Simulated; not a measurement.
# The cost of calculations on Sr2CdN2

The system is a crystal of composition Sr2CdN2. A run at the HSE06 level (5 atoms, 6×6×6 k mesh) needed 3.3 min, on 4 threads of an Arm Neoverse V2. Every run below took under ten minutes.

Cell: 5 atoms, space group I4/mmm, edges of 7.358 Å, angles of 149.6°, 149.6° and 43.5°, 20.32 Å³ per atom. Single points with forces and stress, computed with an electronic-structure code. Settings: no spin polarisation.

| Method | Basis | k mesh | Gap (eV) | Pressure (GPa) | Largest force (eV/Å) | Wall time | Hardware | Notes |
| --- | --- | --- | --- | --- | --- | --- | --- | --- |
| PBE | PAW, 420 eV | 6×6×6 | 0.48 | 1.3 | 0.152 | 2.7 s | 4 threads, Arm Neoverse N1 |  |
| r²SCAN | PAW, 500 eV | 10×10×10 | 0.66 | 0.0 | 0.003 | 12 s | 4 threads, Arm Neoverse V2 | also bands on a path |
| HSE06 | PAW, 420 eV | 6×6×6 | 1.24 | −0.2 | 0.138 | 3.3 min | 4 threads, Arm Neoverse V2 | also bands on a path and fields on a grid |
| PBE0 | PAW, 420 eV | 6×6×6 | 1.93 | −0.2 | 0.154 | 6.0 min | 4 threads, Arm Neoverse N1 | also bands on a path and fields on a grid |

No ratio to PBE is drawn for r²SCAN, HSE06 or PBE0, since the runs differ in hardware or settings. The gap is 0.76 eV wider with HSE06 than with PBE.

Starting cell: 5 atoms, space group I4/mmm, edges of 7.392 Å, angles of 149.5°, 149.5° and 43.6°, 20.70 Å³ per atom. Relaxations of cell and atoms, computed with an electronic-structure code. Settings: an 8×8×8 k mesh; no spin polarisation. Each run used 4 threads of an Arm Neoverse N1.

| Method | Basis | Relaxed volume (Å³/atom) | Gap (eV) | Wall time |
| --- | --- | --- | --- | --- |
| LDA | PAW, 420 eV | 19.09 | 0.33 | 36 s |
| r²SCAN | PAW, 500 eV | 20.32 | 0.66 | 62 s |

No cost ratio is given, since the runs differ in settings.

The HSE06 run was launched with `dft run input.yaml --threads 4 --pin off --max-ram 4608MiB --backend cpu --events-out ev --progress --plain --runs-dir out`.

Times are wall-clock times, each measured once on a shared host, where other jobs can slow it. The program was a development build of December 2026, and later builds may differ in speed. Gaps are read on the k mesh, which can miss the band edges. The results hold for the settings shown, and need not be converged.
